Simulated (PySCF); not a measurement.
# C7H4F2 at 2 levels of theory: results, times and hardware

C7H4F2 (SMILES C#CC=C(C#C)C(F)F) has 13 atoms, and is taken here as neutral and with spin multiplicity 1. An NMR calculation at the PBE0/pcSseg-0 level (89 basis functions) took 16 s in PySCF, on 1 thread of an Arm Neoverse V1. Every run below took under a minute.

Neighbour distances: C–F 1.35 to 1.36 Å, C–C 1.20 to 1.51 Å, C–H 1.05 to 1.10 Å. NMR calculations, run with PySCF 2.14.0 (with in-house routines). Settings: density fitting. Hardware for each run: 1 thread of an Arm Neoverse V1.
- LDA (pcSseg-1, 173 functions): 25 s; mean C shielding 68.1 ppm, mean H shielding 26.10 ppm, HOMO–LUMO gap 3.23 eV
- PBE0 (pcSseg-0, 89 functions): 16 s; mean C shielding 81.6 ppm, mean H shielding 28.00 ppm, HOMO–LUMO gap 5.22 eV

No ratio is drawn from the two times, since the runs differ in settings.

Times are wall-clock times, each measured once on a shared host, where other jobs can slow it. The results hold for the settings shown, and need not be converged.
